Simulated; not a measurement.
# The cost of calculations on Ca3BiN

The system is a crystal of composition Ca3BiN. A run at the HSE06 level (5 atoms, 4×4×4 k mesh) took 30 s, on 4 threads of an Arm Neoverse V2. Every run below took under a minute.

Cell: 5 atoms, space group Pm-3m, edges of 4.886 Å, angles of 90°, 23.33 Å³ per atom. Single points with forces and stress, run with an electronic-structure code. Settings: no spin polarisation.

| Method | Basis | k mesh | Gap (eV) | Pressure (GPa) | Wall time | Hardware | Notes |
| --- | --- | --- | --- | --- | --- | --- | --- |
| PBE | PAW, 420 eV | 6×6×6 | 0.37 | 0.9 | 2.3 s | 4 threads, Arm Neoverse V2 | also bands on a path and fields on a grid |
| r²SCAN | PAW, 500 eV | 4×4×4 | 0.74 | 0.0 | 3.4 s | 2 threads, Arm Neoverse V1 |  |
| HSE06 | PAW, 420 eV | 4×4×4 | 1.06 | 0.1 | 30 s | 4 threads, Arm Neoverse V2 | also bands on a path |
| PBE0 | PAW, 420 eV | 4×4×4 | 1.67 | 0.1 | 30 s | 4 threads, Arm Neoverse V2 | also bands on a path |

No ratio to PBE is drawn for r²SCAN, HSE06 or PBE0, since the runs differ in hardware or settings.

Starting cell: 5 atoms, space group Pm-3m, edges of 4.912 Å, angles of 90°, 23.70 Å³ per atom. Relaxations of cell and atoms, run with an electronic-structure code. Settings: a 6×6×6 k mesh; no spin polarisation. Each one ran with 4 threads of an Arm Neoverse V2.

| Method | Basis | Relaxed volume (Å³/atom) | Gap (eV) | Wall time |
| --- | --- | --- | --- | --- |
| LDA | PAW, 420 eV | 21.84 | 0.24 | 5.4 s |
| r²SCAN | PAW, 500 eV | 23.33 | 0.73 | 7.8 s |

No cost ratio is given, since the runs differ in settings.

The HSE06 run was launched with `dft run input.yaml --threads 4 --pin off --max-ram 5529MiB --backend cpu --events-out ev --progress --plain --runs-dir out`.

Times are wall-clock times, each measured once on a shared host, where other jobs can slow it. The program was a development build of December 2026, and later builds may differ in speed. Gaps are read on the k mesh, which can miss the band edges. Results belong to these settings; their convergence is not shown here.
